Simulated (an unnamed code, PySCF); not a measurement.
# The cost of calculations on C3H4FIn

C3H4FIn has 9 atoms, and is taken here as neutral and with spin multiplicity 1. A run at the MP2/def2-SVPD level (147 basis functions) needed 9.6 s in PySCF, on 1 thread of an Arm Neoverse V2.

Neighbour distances at the start: In–F 1.97 Å, In–C 2.15 to 2.22 Å, C–C 1.20 Å, C–H 1.06 to 1.09 Å. Geometry optimisation, computed with the unnamed code. Settings: def2-SVP (102 functions); core potential; r²SCAN-D4. Result: energy −406.43541 hartree, dipole 3.34 D.

The geometry is the same as at the start above. Single point, computed with PySCF 2.14.0. Settings: def2-SVPD (147 functions); core potential. MP2 (8 frozen orbitals) took 9.6 s on 1 thread of an Arm Neoverse V2. Result: energy −405.08650 hartree, correlation energy −0.70554 hartree.

The MP2/def2-SVPD run was launched with `OMP_NUM_THREADS=1 python run.py`.

Each time is the wall time of a single run on a host shared with other jobs, which makes it rough. The results hold for the settings shown, and need not be converged.
